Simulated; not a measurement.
# Li3Ni at 2 levels of theory: results, times and hardware

The system is a crystal of composition Li3Ni. A relaxation of cell and atoms at the r²SCAN level (4 atoms, 12×12×12 k mesh) finished in 2.3 min, on 1 thread of an Intel Xeon Platinum 8488C (Sapphire Rapids). Every run below took under five minutes.

Starting cell: 4 atoms, space group Pm-3m, edges of 3.789 Å, angles of 90°, 13.60 Å³ per atom. Relaxations of cell and atoms, run with an electronic-structure code. Settings: a 12×12×12 k mesh. Each run used 1 thread of an Intel Xeon Platinum 8488C (Sapphire Rapids).
- PBE (plane waves to 420 eV with PAW; no spin polarisation): 17 s; relaxed volume 13.80 Å³/atom, no gap
- r²SCAN (plane waves to 500 eV with PAW; spin-polarised; also populations): 2.3 min; relaxed volume 13.67 Å³/atom, no gap, net moment 0.16 μB

No ratio is drawn from the two times, since the runs differ in settings.

The r²SCAN run was launched with `dft run input.yaml --threads 1 --pin off --max-ram 3072MiB --backend cpu --events-out ev --progress --plain --runs-dir out`.

Times are wall-clock times, each measured once on a host shared with other jobs, which makes it rough. The program was a development build of December 2026, and later builds may differ in speed. With spin, its times can include a search for a lower state. Some runs may not have reached the lowest state. Results belong to these settings; their convergence is not shown here.
